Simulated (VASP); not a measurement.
Mn: results and run times by method

The system is a crystal of composition Mn. A run at the r²SCAN level (4 atoms, 6×6×4 k mesh) took 10 min in VASP, with 1 MPI rank on an Intel Xeon Platinum 8559C (Emerald Rapids).

Cell: 4 atoms, space group Cmce, edges of 3.950, 3.950 and 4.019 Å, angles of 90°, 90° and 118.9°, 13.72 Å³ per atom. Single points with forces, stress and populations, computed with VASP 6.6.1. Settings: plane waves to 520 eV with PAW (Mn_pv); a 6×6×4 k mesh; spin-polarised.

Method  Gap (eV)  Pressure (GPa)  Largest force (eV/Å)  Net moment (μB)  Wall time  Hardware                                                Notes
PBE     none      −15.5           0.381                 0.99             78 s       1 MPI rank, Intel Xeon 6975P-C (Granite Rapids)
PBEsol  none      −22.7           0.382                 0.82             4.1 min    1 MPI rank, Intel Xeon Platinum 8259CL (Cascade Lake)
r²SCAN  none      −20.9           0.399                 0.18             10 min     1 MPI rank, Intel Xeon Platinum 8559C (Emerald Rapids)  also fields on a grid

No ratio to PBE is drawn for r²SCAN, since the runs differ in hardware and settings. The time of r²SCAN includes a first step with PBE, which took 78 s.

Each step of the r²SCAN run was launched with:
    mpirun -np 1 vasp_std > vasp.out

Times are wall-clock times, each measured once on a host shared with other jobs, which makes it rough. Some runs may not have reached the lowest state. Results belong to these settings; their convergence is not shown here.
